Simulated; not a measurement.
# C3H12O4SiSn: results and run times by method

C3H12O4SiSn has 21 atoms, and is taken here as neutral and with spin multiplicity 1. A run at the CCSD(T)/def2-TZVPP level finished in 41 s, on one NVIDIA H100 GPU and 4 threads of an AMD EPYC 7R13 (Zen 3). Every run below took under a minute.

Neighbour distances include: Sn–O 2.02 Å, Sn–C 2.14 Å, Si–O 1.62 to 1.66 Å, O–H 0.96 Å. Single points, computed with an electronic-structure code. Settings: def2-TZVPP; core potential. Each run used one NVIDIA H100 GPU and 4 threads of an AMD EPYC 7R13 (Zen 3).

| Method | Energy (hartree) | Dipole (D) | Wall time | Notes |
| --- | --- | --- | --- | --- |
| PBE-D4 | −926.05645 | 1.64 | 2.1 s | also forces |
| r²SCAN-D4 | −926.53292 | 1.69 | 2.9 s | also forces |
| B3LYP-D4 | −926.81994 | 1.71 | 2.5 s | also forces |
| PBE0-D4 | −926.11582 | 1.72 | 2.3 s | also forces |
| ωB97M-V | −926.46809 | 1.71 | 4.0 s | also forces |
| PBE-QIDH | −925.77690 | – | 2.6 s |  |
| MP2 | −924.73121 | – | 2.5 s |  |
| CCSD(T) | −924.84376 | – | 41 s |  |

No ratio to PBE-D4 is drawn for the higher levels, because of different settings or a GPU on a shared host.

Times are wall-clock times, each measured once on a shared host, where other jobs can slow it. Other jobs may have used the GPU too. The times of the program are those of a development build of December 2026. Unless noted, its times include a search for a lower state from other starts. Results belong to these settings; their convergence is not shown here.
